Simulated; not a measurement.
# What PBE and HSE06 cost for Ge12Te11

The system is a supercell of composition Ge12Te11 with a charge of +1 per cell. A run at the HSE06 level (23 atoms, 1×1×1 shifted k mesh) needed 60 s, on one NVIDIA H100 GPU and 2 threads of an AMD EPYC 7R13 (Zen 3), building on an earlier run.

Cell: 23 atoms, edges of 8.454, 8.454 and 10.941 Å, angles of 90°, 90° and 120°, 29.44 Å³ per atom. Single points with forces, run with an electronic-structure code. Settings: a 1×1×1 shifted k mesh; spin-polarised; total moment held. Hardware for each run: one NVIDIA H100 GPU and 2 threads of an AMD EPYC 7R13 (Zen 3).
- PBE (plane waves to 550 eV with PAW (an earlier set)): 12 s; gap 0.20 eV, largest force 0.016 eV/Å, net moment 1.00 μB
- r²SCAN (plane waves to 500 eV with PAW (an earlier set)): 8.1 s; gap 0.34 eV, largest force 0.218 eV/Å, net moment 1.00 μB
- HSE06 (plane waves to 420 eV with PAW (an earlier set); started from an earlier run; also populations, field gradients and analysis of states): 60 s; largest force 0.203 eV/Å

No ratio to PBE is drawn for r²SCAN or HSE06, since the runs differ in settings. At one k point in this cell, the results of HSE06 may be off.

Times are wall-clock times, each measured once on a host shared with other jobs, which makes it rough. Other jobs may have used the GPU too. The times of the program are those of a development build of December 2026. With spin, its times can include a search for a lower state. Gaps lie between the cell's highest filled and lowest empty level on the k mesh. The 1×1×1 mesh is coarse, and a denser one would cost more. The results hold for the settings shown, and need not be converged.
